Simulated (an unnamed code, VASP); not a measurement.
# Timings for NaPbBr3: PBE, HSE06 and more

The system is a crystal of composition NaPbBr3. A run at the HSE06 level (5 atoms, 4×4×4 k mesh) needed 1.9 min in the unnamed code, on 4 threads of an Arm Neoverse N1.

Cell: 5 atoms, space group Pm-3m, edges of 5.910 Å, angles of 90°, 41.28 Å³ per atom. Single points with forces, stress and bands on a path, run with the unnamed code. Settings: a 4×4×4 k mesh; no spin polarisation.
- PBE (plane waves to 420 eV with PAW): 2.3 s on 2 threads of an Arm Neoverse V2; gap 1.56 eV, pressure 0.5 GPa
- r²SCAN (plane waves to 500 eV with PAW): 5.8 s on 4 threads of an Arm Neoverse N1; gap 2.02 eV, pressure 0.0 GPa
- HSE06 (plane waves to 420 eV with PAW): 1.9 min on 4 threads of an Arm Neoverse N1; gap 2.24 eV, pressure 0.1 GPa

No ratio to PBE is drawn for r²SCAN or HSE06, since the runs differ in hardware or settings. The gap is 0.68 eV wider with HSE06 than with PBE.

Starting cell: 5 atoms, space group Pm-3m, edges of 5.845 Å, angles of 90°, 39.93 Å³ per atom. Relaxation of cell and atoms, computed with VASP 6.6.1. Settings: plane waves to 550 eV with PAW (Br, Na_pv, Pb_d); a 4×4×4 k mesh; no spin polarisation; r²SCAN+rVV10. Result: relaxed volume 40.57 Å³/atom, gap 1.90 eV.

r²SCAN+rVV10 includes a first relaxation with PBE.

The HSE06 run was launched with `dft run input.yaml --threads 4 --pin off --max-ram 4608MiB --backend cpu --events-out ev --progress --plain --runs-dir out`.

Times are wall-clock times, each measured once on a host shared with other jobs, which makes it rough. The times of the unnamed code are those of a development build of December 2026. Gaps are read on the k mesh, which can miss the band edges. Results belong to these settings; their convergence is not shown here.
